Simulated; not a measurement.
# GeBr3F at 2 levels of theory: results, times and hardware

GeBr3F has 5 atoms, and is taken here as neutral and with spin multiplicity 3, which need not be its ground state. A run at the CCSD(T)/def2-SVP level (142 basis functions) needed 5.8 min, on 2 threads of an Arm Neoverse V1.

Neighbour distances: Br–Br 2.91 Å, Ge–Br 2.35 to 2.74 Å, Ge–F 1.74 Å. Single points, run with an electronic-structure code. Settings: unrestricted. Hardware for each run: 2 threads of an Arm Neoverse V1.

| Method | Basis | Energy (hartree) | Correlation energy (hartree) | Wall time | Notes |
| --- | --- | --- | --- | --- | --- |
| MP2 | def2-TZVPP (223 functions) | −9893.45751 | −1.29156 | 82 s | 37 frozen orbitals |
| CCSD(T) | def2-SVP (142 functions) | −9891.92660 | −1.10592 | 5.8 min | 37 frozen orbitals |

No ratio is drawn from the two times, since the runs differ in settings.

The CCSD(T)/def2-SVP run was launched with `dft run input.yaml --threads 2 --pin off --max-ram 6090MiB --events-out events.jsonl --progress --plain --runs-dir runs`.

Times are wall-clock times, each measured once on a shared host, where other jobs can slow it. The program was a development build of December 2026, and later builds may differ in speed. Unless noted, its times include a search for a lower state from other starts. Results belong to these settings; their convergence is not shown here.
